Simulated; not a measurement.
KH2: results and run times by method

KH2 has 3 atoms, and is taken here with a charge of −1 and with spin multiplicity 5, which need not be its ground state. A run at the CCSD(T)/def2-TZVPPD level (70 basis functions) needed 0.65 s, on 4 threads of an Arm Neoverse V2, building on an earlier run. Every run below took under ten seconds.

No bond of normal length joins K, H and H, which come within 3.22 Å. Single points, computed with an electronic-structure code. Settings: unrestricted; no search from other starts. Hardware for each run: 4 threads of an Arm Neoverse V2.

Method        Basis                       Energy (hartree)  Correlation energy (hartree)  Wall time  Notes
PBE-D4        def2-TZVPD (54 functions)   −600.70713        –                             0.80 s     started from an earlier run
revPBE-D4     def2-TZVPD (54 functions)   −600.87150        –                             0.85 s     started from an earlier run
r²SCAN-D4     def2-TZVPD (54 functions)   −600.86427        –                             2.1 s      started from an earlier run
HF            STO-3G (15 functions)       −593.67874        –                             0.10 s
BHLYP-D4      def2-TZVPD (54 functions)   −600.93622        –                             1.0 s      started from an earlier run
CAM-B3LYP-D4  def2-TZVPD (54 functions)   −600.93548        –                             1.6 s      started from an earlier run
ωB97M-V       def2-TZVPD (54 functions)   −600.84016        –                             8.5 s      started from an earlier run
B2PLYP        def2-TZVPD (54 functions)   −600.73603        –                             0.95 s     5 frozen orbitals; started from an earlier run
MP2           def2-TZVPD (54 functions)   −600.29248        −0.15910                      0.20 s     5 frozen orbitals; started from an earlier run
RPA@PBE       def2-TZVPD (54 functions)   −600.42235        −0.29590                      1.7 s      5 frozen orbitals; started from an earlier run
CCSD(T)       def2-TZVPPD (70 functions)  −600.30822        −0.17479                      0.65 s     5 frozen orbitals; started from an earlier run

No ratio to PBE-D4/def2-TZVPD is drawn for the higher levels, because of different settings or a start from an earlier run. The highest filled level lies above zero in at least one run, where the extra charge is then held only by the finite basis.

The CCSD(T)/def2-TZVPPD run was launched with:
    dft run in.yaml --threads 4 --pin off --events-out ev --progress --plain --max-ram 3916MiB

Times are wall-clock times, each measured once on a host shared with other jobs, which makes it rough. The program was a development build of December 2026, and later builds may differ in speed. The results hold for the settings shown, and need not be converged.
